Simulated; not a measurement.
# The cost of calculations on C2HInLiO

C2HInLiO has 6 atoms, and is taken here as neutral and with spin multiplicity 2. A run at the CCSD(T)/def2-SVP level (82 basis functions) took 68 s, on 1 thread of an Intel Xeon at 2.5 GHz (Skylake/Cascade Lake). Every run below took under five minutes.

Neighbour distances include: In–C 2.45 Å, Li–In 3.10 Å, C–O 1.22 Å, C–C 1.26 Å. Single points, run with an electronic-structure code. Settings: unrestricted; core potential. Each one ran with 1 thread of an Intel Xeon at 2.5 GHz (Skylake/Cascade Lake).
- PBE0 (def2-TZVPD, 196 functions; also forces): 48 s; energy −349.56065 hartree, dipole 2.70 D
- MP2 (def2-TZVPP, 176 functions; 7 frozen orbitals): 63 s; energy −348.74698 hartree, correlation energy −0.84447 hartree
- CCSD(T) (def2-SVP, 82 functions; 7 frozen orbitals): 68 s; energy −348.26360 hartree, correlation energy −0.55161 hartree

No ratio to PBE0/def2-TZVPD is drawn for MP2/def2-TZVPP or CCSD(T)/def2-SVP, since the runs differ in settings.

The CCSD(T)/def2-SVP run was launched with `dft run input.yaml --threads 1 --pin off --max-ram 2610MiB --events-out events.jsonl --progress --plain --runs-dir runs`.

Each time is the wall time of a single run on a shared host, where other jobs can slow it. The program was a development build of December 2026, and later builds may differ in speed. Unless noted, its times include a search for a lower state from other starts. The results hold for the settings shown, and need not be converged.
